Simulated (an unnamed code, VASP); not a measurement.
# Nb18: results and run times by method

The system is an interface cell of composition Nb18. A relaxation of the atoms and part of the cell at the r²SCAN+rVV10 level (18 atoms, 8×8×3 k mesh) needed 15 min in the unnamed code, on 4 threads of an AMD EPYC 7R43 (Zen 3).

Starting cell: 18 atoms, edges of 4.661, 4.661 and 19.511 Å, angles of 90°, 90° and 120°. Relaxation of the atoms and part of the cell, computed with the unnamed code. Settings: plane waves to 500 eV with PAW (an earlier set); an 8×8×3 k mesh; no spin polarisation. r²SCAN+rVV10 took 15 min on 4 threads of an AMD EPYC 7R43 (Zen 3). Result: no gap.

Another structure of this composition: 18 atoms, edges of 4.593, 4.593 and 17.054 Å, angles of 90°, 90° and 120°. Single point with forces, stress and fields on a grid, run with VASP 6.6.1. Settings: plane waves to 400 eV with PAW (Nb_sv); a 9×9×3 k mesh; no spin polarisation; LDA. Result: no gap, largest force 0.006 eV/Å.

The r²SCAN+rVV10 run was launched with `dft run input.yaml --threads 4 --pin off --max-ram 10240MiB --backend cpu --events-out ev --progress --plain --runs-dir out`.

Each time is the wall time of a single run on a shared host, where other jobs can slow it. The times of the unnamed code are those of a development build of December 2026. The results hold for the settings shown, and need not be converged.
